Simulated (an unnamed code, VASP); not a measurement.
# LaPd2: results and run times by method

The system is a crystal of composition LaPd2.

Starting cell: 3 atoms, space group I4/mmm, edges of 5.294 Å, angles of 135.5°, 135.5° and 64.7°, 23.94 Å³ per atom. Relaxations of cell and atoms, run with the unnamed code. Settings: a 9×9×9 k mesh; no spin polarisation. Each one ran with 2 threads of an Intel Xeon Platinum 8259CL (Cascade Lake).
- LDA (plane waves to 420 eV with PAW): 25 s; relaxed volume 21.77 Å³/atom, no gap
- PBE (plane waves to 420 eV with PAW): 18 s; relaxed volume 23.79 Å³/atom, no gap
- r²SCAN (plane waves to 500 eV with PAW): 63 s; relaxed volume 23.28 Å³/atom, no gap

No ratio to PBE is drawn for r²SCAN, since the runs differ in settings.

Another cell: 3 atoms, space group I4/mmm, edges of 4.128, 4.128 and 5.762 Å, angles of 69°, 69° and 90°, 28.22 Å³ per atom. Single point with forces, stress and populations, run with VASP 6.6.1. Settings: plane waves to 400 eV with PAW (La, Pd); a 3×3×2 k mesh; spin-polarised; symmetry off. HSE06 result: no gap, pressure −10.7 GPa, largest force 0.024 eV/Å, net moment 0.41 μB.

Each step of the HSE06 run was launched with `mpirun -np 1 vasp_std > vasp.out`.

Times are wall-clock times, each measured once on a host shared with other jobs, which makes it rough. The times of the unnamed code are those of a development build of December 2026. The 3×3×2 mesh is coarse, and a denser one would cost more. Some runs may not have reached the lowest state. Results belong to these settings; their convergence is not shown here.
